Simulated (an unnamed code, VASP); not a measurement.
# What HSE06 cost for Sr8Sn8O23

The system is a supercell of composition Sr8Sn8O23. A run at the HSE06 level (39 atoms, 1×1×1 shifted k mesh) took 6.5 s in the unnamed code, on one NVIDIA GB200 GPU and 8 threads of an Arm Neoverse V2.

Cell: 39 atoms, edges of 8.117 Å, angles of 90°, 13.71 Å³ per atom. Single point with forces, populations and analysis of states, run with the unnamed code. Settings: plane waves to 420 eV with PAW; a 1×1×1 shifted k mesh; no spin polarisation; symmetry off. HSE06 took 6.5 s on one NVIDIA GB200 GPU and 8 threads of an Arm Neoverse V2. Result: gap 2.16 eV, largest force 0.186 eV/Å.

At one k point in this cell, the results of HSE06 may be off.

The cell is the same as above. Single point with forces and stress, run with VASP 6.6.1. Settings: plane waves to 520 eV with PAW (O, Sn_d, Sr_sv); a 1×1×1 shifted k mesh; no spin polarisation; symmetry off; PBEsol with 1 MPI rank on an Intel Xeon Platinum 8259CL (Cascade Lake). Result: gap 1.35 eV, pressure 0.1 GPa, largest force 0.104 eV/Å.

The HSE06 run was launched with `dft run in.yaml --threads 8 --pin off --max-ram 118750MiB --runs-dir r --events-out ev --progress --plain --backend cuda --devices 0, --max-vram 170GiB`.

Times are wall-clock times, each measured once on a shared host, where other jobs can slow it. Other jobs may have used the GPU too. The times of the unnamed code are those of a development build of December 2026. Gaps lie between the cell's highest filled and lowest empty level on the k mesh. The 1×1×1 mesh is coarse, and a denser one would cost more. The results hold for the settings shown, and need not be converged.
